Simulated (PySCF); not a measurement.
How long does PBE0 take for C2H6OP?

C2H6OP (SMILES C[OH+]C=P) has 10 atoms, and is taken here with a charge of +1 and with spin multiplicity 1. An NMR calculation at the PBE0/pcSseg-1 level (105 basis functions) needed 9.2 s in PySCF, on 1 thread of an Intel Xeon at 2.7 GHz.

Neighbour distances include: C–P 1.66 Å, C–O 1.44 to 1.47 Å, P–H 1.43 Å, O–H 0.98 Å. NMR calculation, computed with PySCF 2.14.0 (with in-house routines). Settings: pcSseg-1 (105 functions); density fitting. PBE0 took 9.2 s on 1 thread of an Intel Xeon at 2.7 GHz. Result: mean C shielding 55.6 ppm, mean H shielding 25.34 ppm, HOMO–LUMO gap 6.12 eV.

The geometry is the same as above. Single point, computed with PySCF 2.14.0 (with in-house routines). Settings: def2-TZVP (166 functions); density fitting. ωB97X-D3(BJ) took 15 s on 1 thread of an Intel Xeon at 2.7 GHz. Result: energy −496.17652 hartree, HOMO–LUMO gap 10.57 eV.

Times are wall-clock times, each measured once on a host shared with other jobs, which makes it rough. Results belong to these settings; their convergence is not shown here.
